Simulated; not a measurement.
# C2H7GaMg at 2 levels of theory: results, times and hardware

C2H7GaMg has 11 atoms, and is taken here as neutral and with spin multiplicity 1. A run at the r²SCAN-D4/def2-SVP level (113 basis functions) took 2.3 s, on 2 threads of an Intel Xeon at 2.7 GHz. Every run below took under ten seconds.

Neighbour distances: Mg–Ga 2.64 Å, Ga–C 2.17 Å, C–C 1.53 Å, C–H 1.09 to 1.11 Å. No bond of normal length joins C2H5GaMg, H and H, which come within 0.83 Å. Single points, computed with an electronic-structure code. Hardware for each run: 2 threads of an Intel Xeon at 2.7 GHz.
- r²SCAN-D4 (def2-SVP, 113 functions; no search from other starts): 2.3 s; energy −2204.80699 hartree
- HF (STO-3G, 44 functions): 1.5 s; energy −2176.71142 hartree

No ratio is drawn from the two times, since the runs differ in settings.

The r²SCAN-D4/def2-SVP run was launched with `dft run input.yaml --threads 2 --pin off --max-ram 4350MiB --events-out events.jsonl --progress --plain --runs-dir runs`.

Times are wall-clock times, each measured once on a shared host, where other jobs can slow it. The times of the program are those of a development build of December 2026. Unless noted, its times include a search for a lower state from other starts. The results hold for the settings shown, and need not be converged.
